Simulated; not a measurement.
# What PBE and CCSD(T) cost for C2H4NSi

C2H4NSi has 8 atoms, and is taken here with a charge of +1 and with spin multiplicity 1. A run at the CCSD(T)/def2-TZVPP level (191 basis functions) finished in 39 s, on 2 threads of an AMD EPYC 7R43 (Zen 3). Every run below took under a minute.

Neighbour distances include: Si–N 1.66 Å, Si–C 1.80 Å, C–C 1.29 Å, N–H 1.01 Å. Single points, run with an electronic-structure code. Settings: def2-TZVPP (191 functions). Each run used 2 threads of an AMD EPYC 7R43 (Zen 3).

| Method | Energy (hartree) | Correlation energy (hartree) | HOMO–LUMO gap (eV) | Wall time | Notes |
| --- | --- | --- | --- | --- | --- |
| PBE-D4 | −422.26333 | – | – | 1.8 s |  |
| r²SCAN-D4 | −422.46681 | – | – | 3.2 s |  |
| B3LYP-D4 | −422.60527 | – | – | 2.7 s |  |
| PBE0-D4 | −422.28749 | – | 3.99 | 2.5 s |  |
| ωB97M-V | −422.49518 | – | – | 7.0 s |  |
| CCSD(T) | −421.84256 | −0.66806 | – | 39 s | 8 frozen orbitals |

With matching settings and hardware, r²SCAN-D4 took about 1.8 times as long as PBE-D4, ωB97M-V about 4.0 times and CCSD(T) about 22 times.

The CCSD(T) run was launched with `dft run in.yaml --threads 2 --pin off --events-out ev --progress --plain --max-ram 4352MiB`.

Each time is the wall time of a single run on a shared host, where other jobs can slow it. The program was a development build of December 2026, and later builds may differ in speed. Unless noted, its times include a search for a lower state from other starts. The results hold for the settings shown, and need not be converged.
